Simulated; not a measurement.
C8H16 at 11 levels of theory: results, times and hardware

C8H16 (SMILES C=C(C)CC(C)(C)C) has 24 atoms, and is taken here as neutral and with spin multiplicity 1. A run at the CCSD(T)/def2-TZVPP level (472 basis functions) needed 61 s, on one NVIDIA H100 GPU and 4 threads of an AMD EPYC 7R13 (Zen 3). Every run below took under five minutes.

Neighbour distances: C–C 1.33 to 1.55 Å, C–H 1.08 to 1.10 Å. Single points, computed with an electronic-structure code. Each run used one NVIDIA H100 GPU and 4 threads of an AMD EPYC 7R13 (Zen 3).

Method     Basis                       Energy (hartree)  Correlation energy (hartree)  HOMO–LUMO gap (eV)  Dipole (D)  Wall time  Notes
BLYP-D4    def2-TZVPP (472 functions)  −314.43989        –                             5.21                –           12 s
revPBE-D4  def2-TZVPP (472 functions)  −314.55109        –                             5.27                –           8.5 s
B97M-V     def2-TZVPP (472 functions)  −314.60773        –                             5.70                –           10 s
r²SCAN-D4  def2-TZVPP (472 functions)  −314.39564        –                             5.66                0.52        12 s       also forces
HSE06-D4   def2-TZVPP (472 functions)  −314.19221        –                             6.56                –           12 s
PBE0-D4    def2-TZVPP (472 functions)  −314.21395        –                             7.34                –           7.5 s
ωB97X-V    def2-TZVPP (472 functions)  −314.50762        –                             11.80               –           13 s
B2PLYP     def2-TZVPP (472 functions)  −314.28282        –                             –                   –           11 s       8 frozen orbitals
MP2        def2-QZVPP (936 functions)  −313.85260        −1.47915                      –                   –           20 s       8 frozen orbitals
RPA@PBE    def2-TZVPP (472 functions)  −314.61888        −2.33412                      –                   –           4.6 s      8 frozen orbitals
CCSD(T)    def2-TZVPP (472 functions)  −313.89445        −1.53544                      –                   –           61 s       8 frozen orbitals

No ratio to BLYP-D4/def2-TZVPP is drawn for the higher levels, because of different settings or a GPU on a shared host.

The CCSD(T)/def2-TZVPP run was launched with:
    dft run in.yaml --threads 4 --pin off --events-out ev --progress --plain --max-ram 66560MiB --backend cuda --devices 0, --max-vram 37GiB

Each time is the wall time of a single run on a host shared with other jobs, which makes it rough. Other jobs may have used the GPU too. The program was a development build of December 2026, and later builds may differ in speed. Unless noted, its times include a search for a lower state from other starts. The results hold for the settings shown, and need not be converged.
